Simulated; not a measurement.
# How long does CCSD(T) take for Ga2Al3?

Ga2Al3 has 5 atoms, and is taken here with a charge of +1 and with spin multiplicity 1. A run at the CCSD(T)/def2-TZVPP level (222 basis functions) took 2.0 min, on 4 threads of an Arm Neoverse V2, building on an earlier run.

Neighbour distances: Ga–Ga 2.74 Å, Ga–Al 2.40 to 2.46 Å, Al–Al 2.62 Å. Single points, computed with an electronic-structure code. Settings: no search from other starts; started from an earlier run. Each run used 4 threads of an Arm Neoverse V2.

| Method | Basis | Energy (hartree) | Correlation energy (hartree) | HOMO–LUMO gap (eV) | Wall time | Notes |
| --- | --- | --- | --- | --- | --- | --- |
| PBE-D4 | def2-TZVP (207 functions) | −4575.80692 | – | 0.67 | 3.6 s | also forces |
| revPBE-D4 | def2-TZVP (207 functions) | −4576.35865 | – | 0.67 | 2.2 s |  |
| r²SCAN-D4 | def2-TZVP (207 functions) | −4576.65575 | – | 0.80 | 8.0 s |  |
| HF | def2-TZVP (207 functions) | −4571.95781 | – | 5.15 | 12 s |  |
| CAM-B3LYP-D4 | def2-TZVP (207 functions) | −4576.96776 | – | 3.41 | 9.5 s |  |
| PBE0-D4 | def2-TZVP (207 functions) | −4575.91956 | – | 1.77 | 8.0 s |  |
| MP2 | def2-TZVP (207 functions) | −4572.62566 | −0.66779 | – | 5.5 s | 33 frozen orbitals |
| CCSD(T) | def2-TZVPP (222 functions) | −4572.66423 | −0.70615 | – | 2.0 min | 33 frozen orbitals |

No ratio to PBE-D4/def2-TZVP is drawn for the higher levels, since the runs differ in settings.

The CCSD(T)/def2-TZVPP run was launched with `dft run in.yaml --threads 4 --pin off --events-out ev --progress --plain --max-ram 4787MiB`.

Each time is the wall time of a single run on a host shared with other jobs, which makes it rough. The times of the program are those of a development build of December 2026. Results belong to these settings; their convergence is not shown here.
